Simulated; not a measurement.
Timings for GeH4O4: PBE, CCSD(T) and more

GeH4O4 has 9 atoms, and is taken here with a charge of +1 and with spin multiplicity 2. A run at the CCSD(T)/def2-SVP level (108 basis functions) took 48 s, on 4 threads of an Arm Neoverse V2, building on an earlier run. Every run below took under a minute.

Neighbour distances: Ge–O 1.78 to 1.84 Å, O–O 1.48 Å, Ge–H 1.54 Å, O–H 0.98 Å. Single points, computed with an electronic-structure code. Settings: unrestricted; no search from other starts; started from an earlier run. Each run used 4 threads of an Arm Neoverse V2.

Method     Basis                      Energy (hartree)  Correlation energy (hartree)  Wall time  Notes
PBE-D4     def2-TZVP (196 functions)  −2379.43961       –                             2.7 s
r²SCAN-D4  def2-TZVP (196 functions)  −2379.89561       –                             6.5 s
PBE0-D4    def2-TZVP (196 functions)  −2379.45046       –                             5.5 s
CCSD(T)    def2-SVP (108 functions)   −2377.23037       −1.01185                      48 s       13 frozen orbitals

No ratio to PBE-D4/def2-TZVP is drawn for r²SCAN-D4/def2-TZVP, PBE0-D4/def2-TZVP or CCSD(T)/def2-SVP, because of different settings or a start from an earlier run. The T1 diagnostic reaches 0.066, so coupled cluster is less dependable here than usual.

The CCSD(T)/def2-SVP run was launched with:
    dft run in.yaml --threads 4 --pin off --events-out ev --progress --plain --max-ram 3916MiB

Times are wall-clock times, each measured once on a host shared with other jobs, which makes it rough. The program was a development build of December 2026, and later builds may differ in speed. The results hold for the settings shown, and need not be converged.
